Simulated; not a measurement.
# What HF and r²SCAN cost for C3H4BLi

C3H4BLi has 9 atoms, and is taken here as neutral and with spin multiplicity 1. A run at the r²SCAN-D4/def2-SVP level (85 basis functions) took 5.4 s, on 2 threads of an AMD EPYC (Zen 3).

Neighbour distances include: C–C 1.34 to 1.41 Å, B–C 1.35 Å, Li–C 1.95 Å, Li–B 2.39 Å. Single points, computed with an electronic-structure code. Each run used 2 threads of an AMD EPYC (Zen 3).
- r²SCAN-D4 (def2-SVP, 85 functions; no search from other starts): 5.4 s; energy −148.81415 hartree
- HF (STO-3G, 29 functions): 1.0 s; energy −146.11243 hartree

No ratio is drawn from the two times, since the runs differ in settings.

The r²SCAN-D4/def2-SVP run was launched with `dft run input.yaml --threads 2 --pin off --max-ram 4350MiB --events-out events.jsonl --progress --plain --runs-dir runs`.

Times are wall-clock times, each measured once on a shared host, where other jobs can slow it. The program was a development build of December 2026, and later builds may differ in speed. Unless noted, its times include a search for a lower state from other starts. Results belong to these settings; their convergence is not shown here.
